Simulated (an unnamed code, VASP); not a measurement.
# Timings for As4Se: r²SCAN

The system is a crystal of composition As4Se. A run at the r²SCAN level (5 atoms, 12×12×12 k mesh) finished in 51 s in the unnamed code, on 1 thread of an Intel Xeon 6975P-C (Granite Rapids).

Starting cell: 5 atoms, space group R-3m, edges of 8.474 Å, angles of 26.3°, 21.12 Å³ per atom. Relaxation of cell and atoms, computed with VASP 6.6.1. Settings: plane waves to 500 eV with PAW (As, Se); a 12×12×12 k mesh; no spin polarisation; PBE. Result: relaxed volume 21.07 Å³/atom, no gap.

Another cell: 5 atoms, space group R-3m, edges of 8.463 Å, angles of 26.3°, 21.04 Å³ per atom. Single point with forces and stress, run with the unnamed code. Settings: plane waves to 500 eV with PAW; a 12×12×12 k mesh; no spin polarisation. r²SCAN took 51 s on 1 thread of an Intel Xeon 6975P-C (Granite Rapids). Result: no gap, pressure −1.9 GPa, largest force 0.152 eV/Å.

The r²SCAN run was launched with `dft run input.yaml --threads 1 --pin off --max-ram 2560MiB --backend cpu --events-out ev --progress --plain --runs-dir out`.

Each time is the wall time of a single run on a shared host, where other jobs can slow it. The unnamed code was a development build of December 2026, and later builds may differ in speed. The results hold for the settings shown, and need not be converged.
